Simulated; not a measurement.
# How long does CCSD(T) take for C4H2Se?

C4H2Se has 7 atoms, and is taken here as neutral and with spin multiplicity 1. A run at the CCSD(T)/def2-TZVPP level (200 basis functions) finished in 82 s, on 4 threads of an Arm Neoverse V1, building on an earlier run.

Neighbour distances: C–Se 1.83 Å, C–C 1.21 Å, C–H 1.08 Å. Single points, computed with an electronic-structure code. Settings: no search from other starts. Hardware for each run: 4 threads of an Arm Neoverse V1.

| Method | Basis | Energy (hartree) | Correlation energy (hartree) | HOMO–LUMO gap (eV) | Wall time | Notes |
| --- | --- | --- | --- | --- | --- | --- |
| LDA | def2-TZVP (184 functions) | −2550.22795 | – | 3.95 | 1.2 s | started from an earlier run |
| revPBE-D4 | def2-TZVP (184 functions) | −2554.85499 | – | 4.00 | 2.3 s | started from an earlier run |
| B97M-V | def2-TZVP (184 functions) | −2554.63700 | – | 4.51 | 7.0 s | started from an earlier run |
| r²SCAN-D4 | def2-TZVP (184 functions) | −2554.96498 | – | 4.37 | 3.4 s | started from an earlier run |
| HF | 6-31G (67 functions) | −2551.89636 | – | 12.21 | 0.55 s |  |
| B3LYP-D4 | 6-31G (67 functions) | −2554.64880 | – | 5.73 | 0.90 s |  |
| PBE0-D4 | def2-TZVP (184 functions) | −2554.59706 | – | 5.99 | 3.1 s | started from an earlier run |
| r²SCANh-D4 | def2-TZVP (184 functions) | −2554.95157 | – | 5.12 | 4.6 s | started from an earlier run |
| B2PLYP | def2-TZVP (184 functions) | −2554.56495 | – | – | 4.3 s | 13 frozen orbitals; started from an earlier run |
| MP2 | def2-TZVP (184 functions) | −2553.23977 | −0.86516 | – | 3.6 s | 13 frozen orbitals; started from an earlier run |
| RPA@PBE | def2-TZVP (184 functions) | −2553.64807 | −1.32844 | – | 4.4 s | 13 frozen orbitals; started from an earlier run |
| CCSD(T) | def2-TZVPP (200 functions) | −2553.30230 | −0.92696 | – | 82 s | 13 frozen orbitals; started from an earlier run |

No ratio to LDA/def2-TZVP is drawn for the higher levels, because of different settings or a start from an earlier run.

The CCSD(T)/def2-TZVPP run was launched with `dft run in.yaml --threads 4 --pin off --events-out ev --progress --plain --max-ram 3916MiB`.

Times are wall-clock times, each measured once on a host shared with other jobs, which makes it rough. The times of the program are those of a development build of December 2026. Results belong to these settings; their convergence is not shown here.
